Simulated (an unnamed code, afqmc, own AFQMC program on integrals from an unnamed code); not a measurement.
# GeO2: results and run times by method

GeO2 has 3 atoms, and is taken here as neutral and with spin multiplicity 3, which need not be its ground state. A run at the CCSD(T)/def2-TZVPP level (110 basis functions) took 1.8 min in the unnamed code, on 1 thread of an Intel Xeon 6975P-C (Granite Rapids).

Neighbour distances: Ge–O 1.86 Å, O–O 1.32 Å. Single points, computed with the unnamed code.

| Method | Basis | Energy (hartree) | Correlation energy (hartree) | Wall time | Hardware | Notes |
| --- | --- | --- | --- | --- | --- | --- |
| BLYP | cc-pVDZ (55 functions) | −2227.32484 | – | 12 s | 1 thread, Arm Neoverse V1 | unrestricted |
| PBE | cc-pVDZ (55 functions) | −2226.80988 | – | 12 s | 1 thread, Arm Neoverse V1 | unrestricted |
| r²SCAN | cc-pVDZ (55 functions) | −2227.18220 | – | 11 s | 1 thread, Intel Xeon 6975P-C (Granite Rapids) | unrestricted |
| HF | cc-pVDZ (55 functions) | −2224.92934 | – | 4.5 s | 1 thread, Arm Neoverse V1 | unrestricted |
| B3LYP | cc-pVDZ (55 functions) | −2227.31132 | – | 7.0 s | 1 thread, Arm Neoverse V1 | unrestricted |
| BHLYP | cc-pVDZ (55 functions) | −2227.17176 | – | 5.5 s | 1 thread, Arm Neoverse V1 | unrestricted |
| PBE0 | cc-pVDZ (55 functions) | −2226.84597 | – | 2.4 s | 1 thread, Intel Xeon 6975P-C (Granite Rapids) | unrestricted |
| B2PLYP | cc-pVDZ (55 functions) | −2226.72666 | – | 7.5 s | 1 thread, Arm Neoverse V1 | 16 frozen orbitals; unrestricted |
| MP2 | def2-QZVPP (203 functions) | −2225.60656 | −0.53960 | 57 s | 1 thread, Intel Xeon 6975P-C (Granite Rapids) | 16 frozen orbitals; unrestricted |
| RPA@PBE | cc-pVDZ (55 functions) | −2225.52161 | −0.65055 | 17 s | 1 thread, Arm Neoverse V1 | 16 frozen orbitals; unrestricted |
| FIC-NEVPT4(SD)(4,6) | STO-3G (28 functions) | −2199.43535 | – | 3.7 s | 1 thread, Arm Neoverse V1 | frozen core; restricted open-shell |
| CCSD(T) | cc-pVDZ (55 functions) | −2225.35839 | −0.42905 | 40 s | 1 thread, Arm Neoverse V1 | 16 frozen orbitals; unrestricted; also forces |
| CCSD(T) | def2-TZVPP (110 functions) | −2225.56053 | −0.54251 | 1.8 min | 1 thread, Intel Xeon 6975P-C (Granite Rapids) | 16 frozen orbitals; unrestricted |
| CCSD(T) | def2-TZVPP (110 functions) | −2225.56041 | −0.55363 | 24 s | 1 × NVIDIA H100 + 2 threads, AMD EPYC 7R13 (Zen 3) | 16 frozen orbitals; restricted open-shell |
| CCSDT | STO-3G (28 functions) | −2199.44919 | −0.11574 | 4.5 s | 1 thread, Arm Neoverse V1 | 16 frozen orbitals; unrestricted; also forces |
| CCSDT(Q) | cc-pVDZ (55 functions) | −2225.36133 | −0.43198 | 1.8 min | 1 thread, Arm Neoverse V1 | 16 frozen orbitals; unrestricted |

No ratio to PBE/cc-pVDZ is drawn for the higher levels, because of different hardware or settings or searches for a lower state. CCSDT(Q)/cc-pVDZ lies 2.94 millihartree below CCSD(T)/cc-pVDZ.

The geometry is the same as above. Single point, computed with afqmc (an in-house AFQMC program). Settings: cc-pVDZ (55 functions); unrestricted; 16 correlated electrons; integrals made beforehand. AFQMC/HF (phaseless, with the HF trial state; statistical error 3.45 millihartree) result: energy −2225.36540 hartree.

The CCSD(T)/def2-TZVPP (CPU) run was launched with `dft run in.yaml --threads 1 --pin off --events-out ev --progress --plain --max-ram 1843MiB`.

Each time is the wall time of a single run on a shared host, where other jobs can slow it. Other jobs may have used the GPU too. The times of the unnamed code are those of a development build of December 2026. Unless noted, its times include a search for a lower state from other starts. The results hold for the settings shown, and need not be converged.
